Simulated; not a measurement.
# Timings for SbICl2F6: PBE and r²SCAN

The system is a periodic cell of composition SbICl2F6. A run at the r²SCAN level (40 atoms, 3×3×2 k mesh) needed 87 s, on 4 threads of an Arm Neoverse V2.

Cell: 40 atoms, space group Cmce, edges of 8.088, 8.088 and 12.982 Å, angles of 90°, 90° and 96.7°, 21.09 Å³ per atom. Single points with forces, stress, populations and field gradients, run with an electronic-structure code. Settings: a 3×3×2 k mesh; no spin polarisation. Hardware for each run: 4 threads of an Arm Neoverse V2.

| Method | Basis | Gap (eV) | Pressure (GPa) | Largest force (eV/Å) | Wall time |
| --- | --- | --- | --- | --- | --- |
| PBE | PAW, 420 eV | 1.82 | 1.0 | 0.012 | 51 s |
| r²SCAN | PAW, 500 eV | 2.19 | −2.1 | 0.635 | 87 s |

No cost ratio is given, since the runs differ in settings.

The r²SCAN run was launched with `dft run input.yaml --threads 4 --pin off --max-ram 8192MiB --backend cpu --events-out ev --progress --plain --runs-dir out`.

Times are wall-clock times, each measured once on a host shared with other jobs, which makes it rough. The program was a development build of December 2026, and later builds may differ in speed. Gaps are read on the k mesh, which can miss the band edges. Results belong to these settings; their convergence is not shown here.
